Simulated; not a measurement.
# What PBE and CCSD(T) cost for Al3P4

Al3P4 has 7 atoms, and is taken here with a charge of −1 and with spin multiplicity 1. A run at the CCSD(T)/def2-SVPD level (168 basis functions) took 38 s, on 4 threads of an Arm Neoverse N1, building on an earlier run. Every run below took under a minute.

Neighbour distances: P–P 2.46 Å, Al–P 2.26 to 2.80 Å, Al–Al 2.63 to 3.01 Å. Single points, computed with an electronic-structure code. Settings: no search from other starts.

| Method | Basis | Energy (hartree) | Correlation energy (hartree) | HOMO–LUMO gap (eV) | Wall time | Hardware | Notes |
| --- | --- | --- | --- | --- | --- | --- | --- |
| PBE-D4 | def2-TZVPD (301 functions) | −2091.95833 | – | 0.77 | 9.5 s | 4 threads, Arm Neoverse N1 | started from an earlier run |
| r²SCAN-D4 | def2-TZVPD (301 functions) | −2092.78131 | – | 0.96 | 25 s | 4 threads, Arm Neoverse N1 | started from an earlier run |
| HF | def2-TZVPD (301 functions) | −2088.87046 | – | 6.22 | 15 s | 4 threads, Arm Neoverse N1 | started from an earlier run |
| B3LYP-D4 | 6-31G (91 functions) | −2092.74676 | – | 1.71 | 3.0 s | 4 threads, Arm Neoverse N1 |  |
| BHLYP-D4 | def2-TZVPD (301 functions) | −2092.93308 | – | 3.47 | 23 s | 4 threads, Arm Neoverse N1 | started from an earlier run |
| PBE0-D4 | def2-TZVPD (301 functions) | −2092.11871 | – | 2.12 | 5.5 s | 4 threads, AMD EPYC 9R45 (Zen 5) | started from an earlier run |
| MP2 | def2-TZVPD (301 functions) | −2089.69112 | −0.82064 | – | 18 s | 4 threads, Arm Neoverse N1 | 35 frozen orbitals; started from an earlier run |
| RPA@PBE | def2-TZVPD (301 functions) | −2090.13449 | −1.36432 | – | 22 s | 4 threads, Arm Neoverse N1 | 35 frozen orbitals; started from an earlier run |
| CCSD(T) | def2-SVPD (168 functions) | −2088.94506 | −0.77583 | – | 38 s | 4 threads, Arm Neoverse N1 | 35 frozen orbitals; started from an earlier run |

No ratio to PBE-D4/def2-TZVPD is drawn for the higher levels, because of different hardware or settings or a start from an earlier run.

The CCSD(T)/def2-SVPD run was launched with `dft run in.yaml --threads 4 --pin off --events-out ev --progress --plain --max-ram 4787MiB`.

Times are wall-clock times, each measured once on a host shared with other jobs, which makes it rough. The program was a development build of December 2026, and later builds may differ in speed. The results hold for the settings shown, and need not be converged.
